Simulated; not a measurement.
# What r²SCAN and CCSD(T) cost for C5H7NO2

C5H7NO2 (SMILES C=CC(O)=CC(=N)O) has 15 atoms, and is taken here as neutral and with spin multiplicity 1. A run at the CCSD(T)/def2-SVP level (147 basis functions) took 2.1 min, on 2 threads of an Intel Xeon at 2.5 GHz (Skylake/Cascade Lake). Every run below took under five minutes.

Neighbour distances include: C–O 1.34 to 1.37 Å, C–N 1.27 Å, C–C 1.34 to 1.47 Å, O–H 0.97 to 0.98 Å. Single points, computed with an electronic-structure code. Each run used 2 threads of an Intel Xeon at 2.5 GHz (Skylake/Cascade Lake).

| Method | Basis | Energy (hartree) | Correlation energy (hartree) | Wall time | Notes |
| --- | --- | --- | --- | --- | --- |
| MP2 | def2-TZVPP (346 functions) | −399.19099 | −1.47083 | 46 s | 8 frozen orbitals |
| CCSD(T) | def2-SVP (147 functions) | −398.53979 | −1.28225 | 2.1 min | 8 frozen orbitals |

No cost ratio is given, since the runs differ in settings.

Another geometry was used too. Neighbour distances include: C–O 1.34 to 1.36 Å, C–N 1.27 Å, C–C 1.33 to 1.46 Å, O–H 0.97 Å. Single point, computed with an electronic-structure code. Settings: def2-SVP (147 functions); no search from other starts. r²SCAN-D4 took 5.7 s on 2 threads of an Intel Xeon at 2.5 GHz (Skylake/Cascade Lake). Result: energy −399.40320 hartree, HOMO–LUMO gap 3.51 eV.

The CCSD(T)/def2-SVP run was launched with `dft run input.yaml --threads 2 --pin off --max-ram 5220MiB --events-out events.jsonl --progress --plain --runs-dir runs`.

Each time is the wall time of a single run on a shared host, where other jobs can slow it. The program was a development build of December 2026, and later builds may differ in speed. Unless noted, its times include a search for a lower state from other starts. The results hold for the settings shown, and need not be converged.
